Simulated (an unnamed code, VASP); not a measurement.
# Timings for In6Ga6Sb6As6: PBEsol, HSE06 and more

The system is an interface cell of composition In6Ga6Sb6As6. A run at the HSE06 level (24 atoms, 4×4×1 k mesh) took 26 s in the unnamed code, on one NVIDIA GB200 GPU and 8 threads of an Arm Neoverse V2.

Cell: 24 atoms, edges of 4.304, 4.304 and 42.339 Å, angles of 90°, 90° and 120°. Single points with forces, populations and analysis of states, run with the unnamed code. Settings: a 4×4×1 k mesh; no spin polarisation. Hardware for each run: one NVIDIA GB200 GPU and 8 threads of an Arm Neoverse V2.

| Method | Basis | Gap (eV) | Largest force (eV/Å) | Wall time |
| --- | --- | --- | --- | --- |
| r²SCAN | PAW, 500 eV | none | 0.044 | 2.7 s |
| HSE06 | PAW, 420 eV | 0.01 | 0.095 | 26 s |

No ratio is drawn from the two times, since the runs differ in settings.

The cell is the same as above. Single points with forces and stress, computed with VASP 6.6.1. Settings: no spin polarisation.

| Method | Basis | k mesh | Gap (eV) | Largest force (eV/Å) | Hardware |
| --- | --- | --- | --- | --- | --- |
| PBEsol | PAW (As, Ga_d, In_d, Sb), 400 eV | 6×6×1 | 0.12 | 0.033 | 1 MPI rank, Intel Xeon |
| r²SCAN | PAW (As, Ga_d, In_d, Sb), 440 eV | 4×4×1 | none | 0.046 | 1 MPI rank, AMD EPYC (Zen 5) |

The HSE06 run was launched with `dft run in.yaml --threads 8 --pin off --max-ram 118750MiB --runs-dir r --events-out ev --progress --plain --backend cuda --devices 0, --max-vram 170GiB`.

Times are wall-clock times, each measured once on a shared host, where other jobs can slow it. Other jobs may have used the GPU too. The times of the unnamed code are those of a development build of December 2026. Gaps lie between the cell's highest filled and lowest empty level on the k mesh. The results hold for the settings shown, and need not be converged.
